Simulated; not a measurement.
# Timings for C5H11B: r²SCAN, CCSD(T) and more

C5H11B (SMILES BC1CC(C)C1) has 17 atoms, and is taken here as neutral and with spin multiplicity 1. A run at the CCSD(T)/def2-SVP level (139 basis functions) took 17 s, on 2 threads of an Intel Xeon 6975P-C (Granite Rapids). Every run below took under a minute.

Neighbour distances: C–C 1.51 to 1.54 Å, B–C 1.55 Å, C–H 1.10 to 1.12 Å, B–H 1.21 Å. Single points, computed with an electronic-structure code. Each run used 2 threads of an Intel Xeon 6975P-C (Granite Rapids).
- MP2 (def2-TZVPP, 340 functions; 6 frozen orbitals): 11 s; energy −221.41466 hartree, correlation energy −0.96006 hartree
- CCSD(T) (def2-SVP, 139 functions; 6 frozen orbitals): 17 s; energy −221.11182 hartree, correlation energy −0.89251 hartree

No cost ratio is given, since the runs differ in settings.

Another geometry was used too. Neighbour distances: C–C 1.52 to 1.55 Å, B–C 1.56 Å, C–H 1.09 to 1.10 Å, B–H 1.17 Å. Single point, computed with an electronic-structure code. Settings: def2-SVP (139 functions); no search from other starts. r²SCAN-D4 took 1.8 s on 2 threads of an Intel Xeon 6975P-C (Granite Rapids). Result: energy −221.63689 hartree, HOMO–LUMO gap 5.12 eV.

The CCSD(T)/def2-SVP run was launched with `dft run input.yaml --threads 2 --pin off --max-ram 5220MiB --events-out events.jsonl --progress --plain --runs-dir runs`.

Times are wall-clock times, each measured once on a host shared with other jobs, which makes it rough. The times of the program are those of a development build of December 2026. Unless noted, its times include a search for a lower state from other starts. Results belong to these settings; their convergence is not shown here.
